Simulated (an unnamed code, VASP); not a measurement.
# The cost of calculations on SiF

The system is a crystal of composition SiF. A relaxation of cell and atoms at the HSE06 level (2 atoms, 5×5×5 k mesh) finished in 20 s in the unnamed code, on one NVIDIA H100 GPU and 2 threads of an AMD EPYC 7R13 (Zen 3).

Starting cell: 2 atoms, space group Pm-3m, edges of 3.029 Å, angles of 90°, 13.89 Å³ per atom. Relaxations of cell and atoms, run with the unnamed code. Settings: plane waves to 420 eV with PAW; no spin polarisation.

| Method | k mesh | Relaxed volume (Å³/atom) | Gap (eV) | Wall time | Hardware |
| --- | --- | --- | --- | --- | --- |
| PBE | 9×9×9 | 13.93 | none | 1.5 s | 2 threads, Arm Neoverse V2 |
| HF | 5×5×5 | 15.49 | none | 26 s | 1 × NVIDIA H100 + 2 threads, AMD EPYC 7R13 (Zen 3) |
| HSE06 | 5×5×5 | 13.59 | none | 20 s | 1 × NVIDIA H100 + 2 threads, AMD EPYC 7R13 (Zen 3) |
| PBE0 | 5×5×5 | 13.53 | none | 30 s | 1 × NVIDIA H100 + 2 threads, AMD EPYC 7R13 (Zen 3) |
| PBEsol0 | 5×5×5 | 13.14 | none | 1.9 min | 1 × NVIDIA H100 + 2 threads, AMD EPYC 7R13 (Zen 3) |

No ratio to PBE is drawn for HSE06, PBE0 or PBEsol0, since the runs differ in hardware and settings.

The cell is the same as at the start above. Single points, computed with VASP 6.6.1. Settings: plane waves to 520 eV with PAW (F, Si); no spin polarisation.

| Method | k mesh | Gap (eV) | Pressure (GPa) | Hardware |
| --- | --- | --- | --- | --- |
| PBE | 5×5×5 | none | −0.5 | 1 MPI rank, Intel Xeon Platinum 8259CL (Cascade Lake) |
| r²SCAN | 9×9×9 | none | −0.2 | 1 MPI rank, Intel Xeon 6975P-C (Granite Rapids) |
| HF | 5×5×5 | none | 7.0 | 1 MPI rank, Intel Xeon |
| PBE0 | 5×5×5 | none | −2.4 | 1 MPI rank, Intel Xeon |

Starting cell: 2 atoms, edges of 3.029 Å, angles of 90°, 13.89 Å³ per atom. Relaxation of the atoms, run with VASP 6.6.1. Settings: plane waves to 520 eV with PAW (F, Si); a 7×7×7 k mesh; no spin polarisation; r²SCAN with 1 MPI rank on an Intel Xeon 6975P-C (Granite Rapids). Result: no gap.

A busy host probably lengthened the run of r²SCAN.

The r²SCAN (relaxation) run was launched with `mpirun -np 1 vasp_std > vasp.out`.

Times are wall-clock times, each measured once on a host shared with other jobs, which makes it rough. Other jobs may have used the GPU too. The unnamed code was a development build of December 2026, and later builds may differ in speed. Results belong to these settings; their convergence is not shown here.
